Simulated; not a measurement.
# CH5NOSi: results and run times by method

CH5NOSi has 9 atoms, and is taken here as neutral and with spin multiplicity 1. A run at the CCSD(T)/def2-TZVPP level (205 basis functions) finished in 6.5 s, on 8 threads of an AMD EPYC 9R45 (Zen 5). Every run below took under ten seconds.

Neighbour distances include: Si–C 1.89 Å, C–O 1.33 Å, C–N 1.32 Å, Si–H 1.51 to 1.52 Å. Single points, run with an electronic-structure code. Each one ran with 8 threads of an AMD EPYC 9R45 (Zen 5).

| Method | Basis | Energy (hartree) | Correlation energy (hartree) | HOMO–LUMO gap (eV) | Wall time | Notes |
| --- | --- | --- | --- | --- | --- | --- |
| BLYP-D4 | def2-TZVPP (205 functions) | −460.58256 | – | – | 0.35 s |  |
| PBE-D4 | def2-TZVPP (205 functions) | −460.27907 | – | – | 0.35 s |  |
| B97M-V | def2-TZVPP (205 functions) | −460.51063 | – | – | 0.90 s |  |
| r²SCAN-D4 | def2-TZVPP (205 functions) | −460.49969 | – | – | 0.60 s |  |
| B3LYP-D4 | def2-TZVPP (205 functions) | −460.65021 | – | – | 0.40 s |  |
| PBE0-D4 | def2-TZVPP (205 functions) | −460.30638 | – | 4.54 | 0.40 s |  |
| ωB97M-V | def2-TZVPP (205 functions) | −460.52771 | – | – | 0.95 s |  |
| B2PLYP | def2-TZVPP (205 functions) | −460.36235 | – | – | 0.75 s | 8 frozen orbitals |
| MP2 | def2-QZVPP (391 functions) | −459.84505 | −0.77999 | – | 2.7 s | 8 frozen orbitals |
| RPA@PBE | def2-TZVPP (205 functions) | −460.19061 | −1.19735 | – | 0.75 s | 8 frozen orbitals |
| CCSD(T) | def2-TZVPP (205 functions) | −459.84119 | −0.79276 | – | 6.5 s | 8 frozen orbitals |

No ratio to PBE-D4/def2-TZVPP is drawn for the higher levels, because of different settings or a very short run.

The CCSD(T)/def2-TZVPP run was launched with `dft run in.yaml --threads 8 --pin off --events-out ev --progress --plain --max-ram 19148MiB`.

Each time is the wall time of a single run on a host shared with other jobs, which makes it rough. The times of the program are those of a development build of December 2026. Unless noted, its times include a search for a lower state from other starts. The results hold for the settings shown, and need not be converged.
